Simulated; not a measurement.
# The cost of calculations on AuSi127

The system is a supercell of composition AuSi127 with a charge of +2 per cell. A run at the HSE06 level (128 atoms, 1×1×1 shifted k mesh) finished in 3.2 min, on one NVIDIA GB300 GPU and 8 threads of an Arm Neoverse V2. Every run below took under five minutes.

Cell: 128 atoms, edges of 15.366 Å, angles of 60°, 20.04 Å³ per atom. Single point with forces, populations and analysis of states, run with an electronic-structure code. Settings: plane waves to 420 eV with PAW; a 1×1×1 shifted k mesh; spin-polarised; symmetry off. HSE06 took 3.2 min on one NVIDIA GB300 GPU and 8 threads of an Arm Neoverse V2. Result: largest force 0.351 eV/Å.

At one k point in this cell, the results of HSE06 may be off.

Starting cell: 128 atoms, edges of 15.366 Å, angles of 60°, 20.04 Å³ per atom. Its atoms' positions may differ from those above. Relaxation of the atoms, computed with an electronic-structure code. Further output: populations. Settings: plane waves to 420 eV with PAW; a 1×1×1 shifted k mesh; spin-polarised; symmetry off. PBEsol took 22 s on one NVIDIA GB300 GPU and 8 threads of an Arm Neoverse V2. Result: gap 0.18 eV, net moment 1.00 μB.

The HSE06 run was launched with `dft run in.yaml --threads 8 --pin off --max-ram 118750MiB --runs-dir r --events-out ev --progress --plain --backend cuda --devices 0,`.

Times are wall-clock times, each measured once on a shared host, where other jobs can slow it. Other jobs may have used the GPU too. The program was a development build of December 2026, and later builds may differ in speed. With spin, its times can include a search for a lower state. Gaps lie between the cell's highest filled and lowest empty level on the k mesh. Results belong to these settings; their convergence is not shown here.
